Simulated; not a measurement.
# How long does r²SCAN take for AlGeH4F?

AlGeH4F has 7 atoms, and is taken here as neutral and with spin multiplicity 1. A run at the r²SCAN-D4/def2-SVP level (84 basis functions) finished in 1.2 s, on 1 thread of an Intel Xeon 6975P-C (Granite Rapids). Every run below took under ten seconds.

Neighbour distances: Al–Ge 2.66 Å, Al–F 1.71 Å, Ge–H 1.62 to 1.87 Å, Al–H 1.53 to 1.81 Å. Single points, computed with an electronic-structure code. Each run used 1 thread of an Intel Xeon 6975P-C (Granite Rapids).

| Method | Basis | Energy (hartree) | HOMO–LUMO gap (eV) | Wall time | Notes |
| --- | --- | --- | --- | --- | --- |
| r²SCAN-D4 | def2-SVP (84 functions) | −2421.19578 | 3.38 | 1.2 s | no search from other starts |
| HF | STO-3G (36 functions) | −2391.06883 | – | 0.18 s |  |

No cost ratio is given, since the runs differ in settings.

The r²SCAN-D4/def2-SVP run was launched with `dft run input.yaml --threads 1 --pin off --max-ram 2610MiB --events-out events.jsonl --progress --plain --runs-dir runs`.

Times are wall-clock times, each measured once on a shared host, where other jobs can slow it. The program was a development build of December 2026, and later builds may differ in speed. Unless noted, its times include a search for a lower state from other starts. The results hold for the settings shown, and need not be converged.
